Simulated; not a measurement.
# SnGeSiH4 at 2 levels of theory: results, times and hardware

SnGeSiH4 (SMILES [SiH3][Ge]=[SnH+]) has 7 atoms, and is taken here with a charge of +1 and with spin multiplicity 2. A run at the r²SCAN-D4/def2-SVP level (96 basis functions) needed 2.1 s, on 2 threads of an Intel Xeon 6975P-C (Granite Rapids). Every run below took under ten seconds.

Neighbour distances: Sn–Ge 2.56 Å, Ge–Si 2.51 Å, Sn–H 1.96 Å, Si–H 1.47 Å. Single points, computed with an electronic-structure code. Settings: unrestricted. Each run used 2 threads of an Intel Xeon 6975P-C (Granite Rapids).

| Method | Basis | Energy (hartree) | Wall time | Notes |
| --- | --- | --- | --- | --- |
| r²SCAN-D4 | def2-SVP (96 functions) | −2582.55763 | 2.1 s | no search from other starts; core potential |
| HF | STO-3G (58 functions) | −8302.73271 | 6.0 s |  |

No cost ratio is given, since the runs differ in settings. ⟨S²⟩ of the unrestricted determinant reaches 1.11, against 0.75 for a pure spin state.

The r²SCAN-D4/def2-SVP run was launched with `dft run input.yaml --threads 2 --pin off --max-ram 4350MiB --events-out events.jsonl --progress --plain --runs-dir runs`.

Times are wall-clock times, each measured once on a shared host, where other jobs can slow it. The times of the program are those of a development build of December 2026. Unless noted, its times include a search for a lower state from other starts. Results belong to these settings; their convergence is not shown here.
